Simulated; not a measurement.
# How long does r²SCAN take for CrPHO5?

The system is a periodic cell of composition CrPHO5. A run at the r²SCAN level (16 atoms, 7×7×5 k mesh) finished in 5.5 min, on 1 thread of an Arm Neoverse V1. Every run below took under ten minutes.

Cell: 16 atoms, space group P-1, edges of 5.206, 5.213 and 7.246 Å, angles of 106°, 108.9° and 99.4°, 10.74 Å³ per atom. Single points with forces, stress, populations and field gradients, run with an electronic-structure code. Settings: a 7×7×5 k mesh; no spin polarisation. Each one ran with 1 thread of an Arm Neoverse V1.

| Method | Basis | Gap (eV) | Pressure (GPa) | Largest force (eV/Å) | Wall time | Notes |
| --- | --- | --- | --- | --- | --- | --- |
| PBE | PAW, 420 eV | none | −4.1 | 1.075 | 3.1 min | also fields on a grid |
| r²SCAN | PAW, 500 eV | none | −10.1 | 0.767 | 5.5 min |  |

No cost ratio is given, since the runs differ in settings. The forces show that the atoms are well away from equilibrium.

The r²SCAN run was launched with `dft run input.yaml --threads 1 --pin off --max-ram 2560MiB --backend cpu --events-out ev --progress --plain --runs-dir out`.

Each time is the wall time of a single run on a host shared with other jobs, which makes it rough. The program was a development build of December 2026, and later builds may differ in speed. Results belong to these settings; their convergence is not shown here.
